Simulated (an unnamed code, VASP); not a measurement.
# What PBE and r²SCAN cost for PdIn2

The system is a crystal of composition PdIn2. A run at the r²SCAN level (3 atoms, 7×7×7 k mesh) needed 2.8 min in VASP, with 1 MPI rank on an Intel Xeon Platinum 8259CL (Cascade Lake).

Starting cell: 3 atoms, space group Fm-3m, edges of 4.427 Å, angles of 60°, 20.46 Å³ per atom. Relaxation of cell and atoms, computed with the unnamed code. Settings: plane waves to 420 eV with PAW; a 6×6×6 k mesh; no spin polarisation; PBE. Result: relaxed volume 22.61 Å³/atom, no gap.

Another cell: 3 atoms, space group Fm-3m, edges of 4.495 Å, angles of 60°, 21.41 Å³ per atom. Single point with fields on a grid, run with VASP 6.6.1. Settings: plane waves to 520 eV with PAW (In_d, Pd); a 7×7×7 k mesh; no spin polarisation. r²SCAN took 2.8 min with 1 MPI rank on an Intel Xeon Platinum 8259CL (Cascade Lake). Result: no gap, pressure 1.6 GPa.

The time of r²SCAN includes a first step with PBE, which took 33 s.

Each step of the r²SCAN run was launched with `mpirun -np 1 vasp_std > vasp.out`.

Times are wall-clock times, each measured once on a host shared with other jobs, which makes it rough. The unnamed code was a development build of December 2026. Results belong to these settings; their convergence is not shown here.
